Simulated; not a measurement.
AlH4O2Br at 12 levels of theory: results, times and hardware

AlH4O2Br has 8 atoms, and is taken here as neutral and with spin multiplicity 1. A run at the CCSD(T)/def2-TZVPP level (208 basis functions) took 97 s, on 4 threads of an Arm Neoverse V1.

Neighbour distances include: Al–Br 2.74 Å, Al–O 1.68 to 1.69 Å, Br–H 1.55 Å, Al–H 1.63 Å. The geometry comes from a search for a transition state. Single points, run with an electronic-structure code. Each one ran with 4 threads of an Arm Neoverse V1.

Method     Basis                       Energy (hartree)  Correlation energy (hartree)  HOMO–LUMO gap (eV)  Wall time  Notes
LDA        def2-TZVPP (208 functions)  −2963.92052       –                             –                   0.90 s
PBE-D4     def2-TZVPP (208 functions)  −2968.94521       –                             –                   1.6 s
B97M-V     def2-TZVPP (208 functions)  −2969.05830       –                             –                   7.0 s
r²SCAN-D4  def2-TZVPP (208 functions)  −2969.51644       –                             –                   3.6 s
HF         STO-3G (41 functions)       −2933.68415       –                             –                   0.15 s
B3LYP-D4   def2-TZVPP (208 functions)  −2969.69098       –                             –                   2.0 s
PBE0-D4    def2-TZVPP (208 functions)  −2969.05434       –                             7.90                2.4 s
ωB97M-V    def2-TZVPP (208 functions)  −2969.41294       –                             –                   7.5 s
B2PLYP     def2-TZVPP (208 functions)  −2969.03010       –                             –                   4.2 s      16 frozen orbitals
MP2        def2-QZVPP (393 functions)  −2967.86861       −1.23952                      –                   15 s       16 frozen orbitals
RPA@PBE    def2-TZVPP (208 functions)  −2967.85352       −1.34426                      –                   4.0 s      16 frozen orbitals
CCSD(T)    def2-TZVPP (208 functions)  −2967.48585       −0.92149                      –                   97 s       16 frozen orbitals

With matching settings and hardware, B2PLYP/def2-TZVPP took about 2.6 times as long as PBE-D4/def2-TZVPP, RPA@PBE/def2-TZVPP about 2.5 times and CCSD(T)/def2-TZVPP about 60 times. No ratio to PBE-D4/def2-TZVPP is drawn for MP2/def2-QZVPP, since the runs differ in settings.

The CCSD(T)/def2-TZVPP run was launched with:
    dft run in.yaml --threads 4 --pin off --events-out ev --progress --plain --max-ram 9574MiB

Times are wall-clock times, each measured once on a host shared with other jobs, which makes it rough. The program was a development build of December 2026, and later builds may differ in speed. Unless noted, its times include a search for a lower state from other starts. The results hold for the settings shown, and need not be converged.
